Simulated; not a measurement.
# Ge2Se2F4: results and run times by method

Ge2Se2F4 has 8 atoms, and is taken here with a charge of +1 and with spin multiplicity 2. A run at the PBE0-D4/def2-SVP level (184 basis functions) finished in 11 s, on 4 threads of an Arm Neoverse V2.

Neighbour distances: Ge–Se 2.35 Å, Ge–Ge 2.94 Å, Ge–F 1.72 Å. Single points, computed with an electronic-structure code. Settings: def2-SVP (184 functions); unrestricted; no search from other starts. Each one ran with 4 threads of an Arm Neoverse V2.

| Method | Energy (hartree) | Wall time | Notes |
| --- | --- | --- | --- |
| PBE-D4 | −9353.27485 | 5.5 s | started from an earlier run |
| B97M-V | −9353.16061 | 22 s | started from an earlier run |
| PBE0-D4 | −9353.50328 | 11 s |  |

No ratio to PBE-D4 is drawn for B97M-V or PBE0-D4, because of different settings or a start from an earlier run.

The PBE0-D4 run was launched with `dft run in.yaml --threads 4 --pin off --events-out ev --progress --plain --max-ram 4787MiB`.

Each time is the wall time of a single run on a host shared with other jobs, which makes it rough. The program was a development build of December 2026, and later builds may differ in speed. Results belong to these settings; their convergence is not shown here.
